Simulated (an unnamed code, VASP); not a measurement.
# Zn12Si4S12: results and run times by method

The system is an interface cell of composition Zn12Si4S12. A run at the HSE06 level (28 atoms, 4×3×1 k mesh) took 27 s in the unnamed code, on one NVIDIA GB300 GPU and 8 threads of an Arm Neoverse V2.

Cell: 28 atoms, edges of 3.787, 5.356 and 26.610 Å, angles of 90°. Single point with forces, populations and analysis of states, run with the unnamed code. Settings: plane waves to 420 eV with PAW; a 4×3×1 k mesh; no spin polarisation. HSE06 took 27 s on one NVIDIA GB300 GPU and 8 threads of an Arm Neoverse V2. Result: gap 2.18 eV, largest force 0.267 eV/Å.

The cell is the same as above. Single point with forces and stress, computed with VASP 6.6.1. Settings: plane waves to 400 eV with PAW (S, Si, Zn); a 6×4×1 k mesh; no spin polarisation; PBEsol. Result: gap 1.14 eV, largest force 0.018 eV/Å.

The HSE06 run was launched with `dft run in.yaml --threads 8 --pin off --max-ram 118750MiB --runs-dir r --events-out ev --progress --plain --backend cuda --devices 0,`.

Times are wall-clock times, each measured once on a shared host, where other jobs can slow it. Other jobs may have used the GPU too. The times of the unnamed code are those of a development build of December 2026. Gaps lie between the cell's highest filled and lowest empty level on the k mesh. The results hold for the settings shown, and need not be converged.
